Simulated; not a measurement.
# GeSiH3OF: results and run times by method

GeSiH3OF (SMILES [F][GeH]1[O][SiH2]1) has 7 atoms, and is taken here as neutral and with spin multiplicity 3, which need not be its ground state. A run at the PBE0-D3(BJ)-ATM/pcseg-2 level (179 basis functions) took 9.5 s, on 2 threads of an Arm Neoverse V1.

Neighbour distances include: Ge–Si 2.26 Å, Ge–F 1.74 Å, Ge–O 1.87 Å, Si–O 1.65 Å. Single points, run with an electronic-structure code. Each run used 2 threads of an Arm Neoverse V1.
- PBEsol-D3(BJ)-ATM (def2-SVP, 93 functions; unrestricted): 2.3 s; energy −2539.57006 hartree
- revPBE (6-31G*, 84 functions; restricted open-shell): 4.2 s; energy −2542.69535 hartree
- PBE0-D3(BJ)-ATM (pcseg-2, 179 functions; unrestricted): 9.5 s; energy −2542.85549 hartree

No ratio to PBEsol-D3(BJ)-ATM/def2-SVP is drawn for PBE0-D3(BJ)-ATM/pcseg-2, since the runs differ in settings.

The PBE0-D3(BJ)-ATM/pcseg-2 run was launched with `dft run in.yaml --threads 2 --pin off --events-out ev --progress --plain --max-ram 4352MiB`.

Each time is the wall time of a single run on a shared host, where other jobs can slow it. The times of the program are those of a development build of December 2026. Unless noted, its times include a search for a lower state from other starts. The results hold for the settings shown, and need not be converged.
